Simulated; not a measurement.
Mn4SbN3 at 2 levels of theory: results, times and hardware

The system is a crystal of composition Mn4SbN3. A run at the r²SCAN level (8 atoms, 12×12×4 k mesh) took 4.2 min, on 1 thread of an Intel Xeon 6975P-C (Granite Rapids). Every run below took under five minutes.

Cell: 8 atoms, space group P-3m1, edges of 3.123, 3.123 and 12.238 Å, angles of 90°, 90° and 120°, 12.92 Å³ per atom. Single points with forces, stress and populations, run with an electronic-structure code. Settings: spin-polarised. Hardware for each run: 1 thread of an Intel Xeon 6975P-C (Granite Rapids).

Method  Basis        k mesh   Gap (eV)  Pressure (GPa)  Largest force (eV/Å)  Net moment (μB)  Wall time
PBE     PAW, 420 eV  12×12×2  none      0.1             0.019                 5.78             35 s
r²SCAN  PAW, 500 eV  12×12×4  none      1.1             0.548                 6.39             4.2 min

No cost ratio is given, since the runs differ in settings.

The r²SCAN run was launched with:
    dft run input.yaml --threads 1 --pin off --max-ram 2560MiB --backend cpu --events-out ev --progress --plain --runs-dir out

Times are wall-clock times, each measured once on a shared host, where other jobs can slow it. The program was a development build of December 2026, and later builds may differ in speed. With spin, its times can include a search for a lower state. Some runs may not have reached the lowest state. The results hold for the settings shown, and need not be converged.
